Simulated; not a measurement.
Ca5O5 at 3 levels of theory: results, times and hardware

Ca5O5 has 10 atoms, and is taken here as neutral and with spin multiplicity 1. A run at the HSE06-D4/def2-TZVPD level (380 basis functions) finished in 26 s, on 4 threads of an Arm Neoverse V2, building on an earlier run. Every run below took under a minute.

Neighbour distances: Ca–Ca 3.62 to 3.79 Å, Ca–O 2.02 to 2.25 Å. Single points, computed with an electronic-structure code. Settings: def2-TZVPD (380 functions); no search from other starts. Each run used 4 threads of an Arm Neoverse V2.

Method    Energy (hartree)  HOMO–LUMO gap (eV)  Wall time  Notes
PBE-D4    −3763.21472       0.40                15 s       started from an earlier run
HSE06-D4  −3763.31730       1.27                26 s       started from an earlier run
PBE0-D4   −3763.37609       1.98                27 s

No ratio to PBE-D4 is drawn for HSE06-D4 or PBE0-D4, because of different settings or a start from an earlier run.

The HSE06-D4 run was launched with:
    dft run in.yaml --threads 4 --pin off --events-out ev --progress --plain --max-ram 6963MiB

Times are wall-clock times, each measured once on a shared host, where other jobs can slow it. The times of the program are those of a development build of December 2026. Results belong to these settings; their convergence is not shown here.
